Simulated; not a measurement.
# CH4AlFGe: results and run times by method

CH4AlFGe has 8 atoms, and is taken here with a charge of +1 and with spin multiplicity 2. A run at the ωB97X-V/pcseg-2 level (193 basis functions) finished in 29 s, on 2 threads of an Intel Xeon Platinum 8581C (Emerald Rapids). Every run below took under a minute.

Neighbour distances include: Al–Ge 2.35 Å, Ge–C 2.08 Å, Al–F 1.64 Å, Al–C 1.92 Å. Single points with forces, computed with an electronic-structure code. Settings: unrestricted. Hardware for each run: 2 threads of an Intel Xeon Platinum 8581C (Emerald Rapids).

| Method | Basis | Energy (hartree) | Wall time | Notes |
| --- | --- | --- | --- | --- |
| BHLYP | def2-TZVP (171 functions) | −2459.48855 | 5.5 s | density fitting |
| ωB97X-V | pcseg-2 (193 functions) | −2459.33248 | 29 s |  |

No ratio is drawn from the two times, since the runs differ in settings.

The ωB97X-V/pcseg-2 run was launched with `dft run in.yaml --threads 2 --pin off --events-out ev --progress --plain --max-ram 4352MiB`.

Each time is the wall time of a single run on a shared host, where other jobs can slow it. The times of the program are those of a development build of December 2026. Unless noted, its times include a search for a lower state from other starts. Results belong to these settings; their convergence is not shown here.
